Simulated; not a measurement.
# The cost of calculations on C4H9GaO

C4H9GaO has 15 atoms, and is taken here as neutral and with spin multiplicity 1. A run at the r²SCAN-D4/def2-SVP level (147 basis functions) finished in 9.3 s, on 2 threads of an AMD EPYC (Zen 3). Every run below took under ten seconds.

Neighbour distances include: Ga–O 2.09 Å, Ga–C 2.03 to 2.04 Å, C–O 1.49 Å, C–C 1.33 to 1.47 Å. Single points, computed with an electronic-structure code. Each one ran with 2 threads of an AMD EPYC (Zen 3).

| Method | Basis | Energy (hartree) | HOMO–LUMO gap (eV) | Wall time | Notes |
| --- | --- | --- | --- | --- | --- |
| r²SCAN-D4 | def2-SVP (147 functions) | −2157.30039 | 4.75 | 9.3 s | no search from other starts |
| HF | STO-3G (52 functions) | −2129.51235 | – | 2.4 s |  |

No ratio is drawn from the two times, since the runs differ in settings.

The r²SCAN-D4/def2-SVP run was launched with `dft run input.yaml --threads 2 --pin off --max-ram 5220MiB --events-out events.jsonl --progress --plain --runs-dir runs`.

Times are wall-clock times, each measured once on a host shared with other jobs, which makes it rough. The times of the program are those of a development build of December 2026. Unless noted, its times include a search for a lower state from other starts. The results hold for the settings shown, and need not be converged.
